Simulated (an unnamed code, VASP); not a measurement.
# How long does r²SCAN take for SbAsH6?

The system is a periodic cell of composition SbAsH6. A relaxation of cell and atoms at the r²SCAN+rVV10 level (8 atoms, 6×6×6 k mesh) finished in 20 min in VASP, with 1 MPI rank on an Intel Xeon (Emerald Rapids).

Starting cell: 8 atoms, edges of 5.351 Å, angles of 59.9°, 13.51 Å³ per atom. Relaxation of cell and atoms, computed with VASP 6.6.1. Settings: plane waves to 550 eV with PAW (As, H, Sb); a 6×6×6 k mesh; no spin polarisation. r²SCAN+rVV10 took 20 min with 1 MPI rank on an Intel Xeon (Emerald Rapids). Result: relaxed volume 13.42 Å³/atom, no gap.

The time of r²SCAN+rVV10 includes a first relaxation with PBE, which took 2.5 min.

Starting cell: 8 atoms, space group R-3m, edges of 4.829 Å, angles of 98.3°, 13.58 Å³ per atom. Relaxation of cell and atoms, computed with the unnamed code. Settings: plane waves to 420 eV with PAW; a 4×4×4 k mesh; no spin polarisation; PBEsol. Result: relaxed volume 13.47 Å³/atom, no gap.

Each step of the r²SCAN+rVV10 run was launched with `mpirun -np 1 vasp_std > vasp.out`.

Each time is the wall time of a single run on a host shared with other jobs, which makes it rough. The unnamed code was a development build of December 2026. Results belong to these settings; their convergence is not shown here.
